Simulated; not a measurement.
# Hf32NO64 at 2 levels of theory: results, times and hardware

The system is a supercell of composition Hf32NO64 with a charge of +1 per cell. A run at the HSE06 level (97 atoms, 1×1×1 shifted k mesh) finished in 2.9 min, on one NVIDIA GB300 GPU and 8 threads of an Arm Neoverse V2.

Cell: 97 atoms, edges of 10.192, 10.353 and 10.541 Å, angles of 90°, 99.6° and 90°, 11.31 Å³ per atom. Single point with forces, populations and analysis of states, computed with an electronic-structure code. Settings: plane waves to 420 eV with PAW; a 1×1×1 shifted k mesh; spin-polarised; symmetry off. HSE06 took 2.9 min on one NVIDIA GB300 GPU and 8 threads of an Arm Neoverse V2. Result: gap 2.52 eV, largest force 0.757 eV/Å, net moment 2.00 μB.

The forces show that the atoms are well away from equilibrium.

Starting cell: 97 atoms, edges of 10.192, 10.353 and 10.541 Å, angles of 90°, 99.6° and 90°, 11.31 Å³ per atom. Its atoms' positions may differ from those above. Relaxation of the atoms, computed with an electronic-structure code. Further output: populations. Settings: plane waves to 420 eV with PAW; a 1×1×1 shifted k mesh; spin-polarised; symmetry off. PBEsol took 1.9 min on one NVIDIA GB300 GPU and 8 threads of an Arm Neoverse V2. Result: gap 0.86 eV, net moment 2.00 μB.

The HSE06 run was launched with `dft run in.yaml --threads 8 --pin off --max-ram 118750MiB --runs-dir r --events-out ev --progress --plain --backend cuda --devices 0,`.

Each time is the wall time of a single run on a host shared with other jobs, which makes it rough. Other jobs may have used the GPU too. The program was a development build of December 2026, and later builds may differ in speed. With spin, its times can include a search for a lower state. Gaps lie between the cell's highest filled and lowest empty level on the k mesh. Some runs may not have reached the lowest state. The results hold for the settings shown, and need not be converged.
